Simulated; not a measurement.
C2H14B6 at 9 levels of theory: results, times and hardware

C2H14B6 has 22 atoms, and is taken here as neutral and with spin multiplicity 1. A run at the RPA@PBE/def2-TZVP level (332 basis functions) needed 13 s, on 4 threads of an Arm Neoverse V2, building on an earlier run. Every run below took under a minute.

Neighbour distances include: C–C 1.53 Å, B–C 1.59 Å, B–B 1.65 to 1.81 Å, C–H 1.10 Å. Single points, computed with an electronic-structure code. Settings: no search from other starts. Each run used 4 threads of an Arm Neoverse V2.

Method     Basis                      Energy (hartree)  Correlation energy (hartree)  HOMO–LUMO gap (eV)  Dipole (D)  Wall time  Notes
PBE-D4     def2-TZVP (332 functions)  −233.45624        –                             4.30                3.11        5.5 s      started from an earlier run; also forces
B97M-V     def2-TZVP (332 functions)  −233.90119        –                             4.74                –           20 s       started from an earlier run
r²SCAN-D4  def2-TZVP (332 functions)  −233.66912        –                             4.71                –           8.5 s      started from an earlier run
HF         STO-3G (54 functions)      −229.08868        –                             14.26               –           0.25 s
LC-ωPBE    def2-TZVP (332 functions)  −233.65314        –                             10.88               –           5.5 s      started from an earlier run
PBE0-D4    def2-TZVP (332 functions)  −233.52041        –                             6.23                –           7.5 s      started from an earlier run
B2PLYP     def2-TZVP (332 functions)  −233.53824        –                             –                   –           12 s       8 frozen orbitals; started from an earlier run
MP2        def2-TZVP (332 functions)  −233.04380        −1.05330                      –                   –           7.5 s      8 frozen orbitals; started from an earlier run
RPA@PBE    def2-TZVP (332 functions)  −233.73894        −1.81494                      –                   –           13 s       8 frozen orbitals; started from an earlier run

No ratio to PBE-D4/def2-TZVP is drawn for the higher levels, since the runs differ in settings.

The RPA@PBE/def2-TZVP run was launched with:
    dft run in.yaml --threads 4 --pin off --events-out ev --progress --plain --max-ram 4787MiB

Each time is the wall time of a single run on a host shared with other jobs, which makes it rough. The program was a development build of December 2026, and later builds may differ in speed. Results belong to these settings; their convergence is not shown here.
